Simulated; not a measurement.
# How long does CCSD(T) take for Li3Se?

Li3Se has 4 atoms, and is taken here with a charge of +1 and with spin multiplicity 1. A run at the CCSD(T)/def2-TZVPP level (105 basis functions) finished in 2.7 s, on 4 threads of an Arm Neoverse V2, building on an earlier run.

Neighbour distances: Li–Se 2.29 Å. Single points, computed with an electronic-structure code. Settings: no search from other starts. Each run used 4 threads of an Arm Neoverse V2.

| Method | Basis | Energy (hartree) | Correlation energy (hartree) | HOMO–LUMO gap (eV) | Wall time | Notes |
| --- | --- | --- | --- | --- | --- | --- |
| LDA | def2-TZVP (90 functions) | −2420.23264 | – | 3.38 | 0.30 s | started from an earlier run |
| PBE-D4 | def2-TZVP (90 functions) | −2423.63142 | – | 3.21 | 0.50 s | started from an earlier run |
| B97M-V | def2-TZVP (90 functions) | −2423.70094 | – | 3.50 | 2.3 s | started from an earlier run |
| r²SCAN-D4 | def2-TZVP (90 functions) | −2424.04327 | – | 4.14 | 1.1 s | started from an earlier run |
| HF | STO-3G (33 functions) | −2395.65086 | – | 9.07 | 0.10 s |  |
| B3LYP-D4 | def2-TZVP (90 functions) | −2424.12481 | – | 4.22 | 0.65 s | started from an earlier run |
| BHLYP-D4 | def2-TZVP (90 functions) | −2424.05883 | – | 5.89 | 0.65 s | started from an earlier run |
| PBE0 | 6-31G (54 functions) | −2423.35382 | – | – | 0.70 s | also forces |
| PBE-QIDH | def2-TZVP (90 functions) | −2423.42137 | – | – | 2.1 s | 9 frozen orbitals; started from an earlier run; also forces |
| MP2 | def2-TZVP (90 functions) | −2422.55249 | −0.37567 | – | 0.35 s | 9 frozen orbitals; started from an earlier run |
| RPA@PBE | def2-TZVP (90 functions) | −2422.77658 | −0.62056 | – | 0.91 s | 9 frozen orbitals; started from an earlier run |
| CCSD(T) | def2-TZVPP (105 functions) | −2422.58498 | −0.40708 | – | 2.7 s | 9 frozen orbitals; started from an earlier run |

No ratio to PBE-D4/def2-TZVP is drawn for the higher levels, because of different settings or a start from an earlier run.

The CCSD(T)/def2-TZVPP run was launched with `dft run in.yaml --threads 4 --pin off --events-out ev --progress --plain --max-ram 3916MiB`.

Times are wall-clock times, each measured once on a host shared with other jobs, which makes it rough. The times of the program are those of a development build of December 2026. Results belong to these settings; their convergence is not shown here.
